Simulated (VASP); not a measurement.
# What PBE and r²SCAN cost for LiUAsH8O10

The system is a periodic cell of composition LiUAsH8O10. A run at the r²SCAN level (42 atoms, 4×4×3 k mesh) took 33 min in VASP, with 4 MPI ranks on an Intel Xeon Platinum 8488C (Sapphire Rapids).

Cell: 42 atoms, space group P4/n, edges of 7.097, 7.097 and 9.190 Å, angles of 90°, 11.02 Å³ per atom. Single points with forces, stress and field gradients, computed with VASP 6.6.1. Settings: no spin polarisation.
- PBE+U (plane waves to 650 eV with PAW (As, H, Li_sv, O, U); 6×6×4 mesh; U = 2 eV on U): 15 min with 8 MPI ranks on an Intel Xeon Platinum 8375C (Ice Lake); gap 3.47 eV, pressure 1.3 GPa, largest force 0.263 eV/Å
- r²SCAN (plane waves to 800 eV with PAW (As, H, Li_sv, O, U); 4×4×3 mesh): 33 min with 4 MPI ranks on an Intel Xeon Platinum 8488C (Sapphire Rapids); gap 2.91 eV, pressure −2.3 GPa, largest force 0.427 eV/Å

No ratio is drawn from the two times, since the runs differ in hardware and settings. The time of r²SCAN includes a first step with PBE, which took 10 min.

Each step of the r²SCAN run was launched with `mpirun -np 4 vasp_std > vasp.out`.

Times are wall-clock times, each measured once on a host shared with other jobs, which makes it rough. Gaps are read on the k mesh, which can miss the band edges. Results belong to these settings; their convergence is not shown here.
